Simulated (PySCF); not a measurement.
# C3H13NSi2 at 2 levels of theory: results, times and hardware

C3H13NSi2 (SMILES CC(C)N[SiH2][SiH3]) has 19 atoms, and is taken here as neutral and with spin multiplicity 1. An NMR calculation at the PBE0/pcSseg-1 level (181 basis functions) needed 47 s in PySCF, on 1 thread of an Arm Neoverse N1.

Neighbour distances include: Si–Si 2.34 Å, Si–N 1.73 Å, C–N 1.45 Å, C–C 1.52 to 1.53 Å. NMR calculations, run with PySCF 2.14.0 (with in-house routines). Settings: pcSseg-1 (181 functions); density fitting. Each one ran with 1 thread of an Arm Neoverse N1.

| Method | Mean C shielding (ppm) | Mean H shielding (ppm) | HOMO–LUMO gap (eV) | Wall time | Notes |
| --- | --- | --- | --- | --- | --- |
| B97-2 | 148.3 | 29.20 | 6.68 | 43 s |  |
| PBE0 | 149.0 | 29.06 | 6.92 | 47 s | also field gradients |

No ratio is drawn from the two times, since the runs differ in settings.

Times are wall-clock times, each measured once on a host shared with other jobs, which makes it rough. The results hold for the settings shown, and need not be converged.
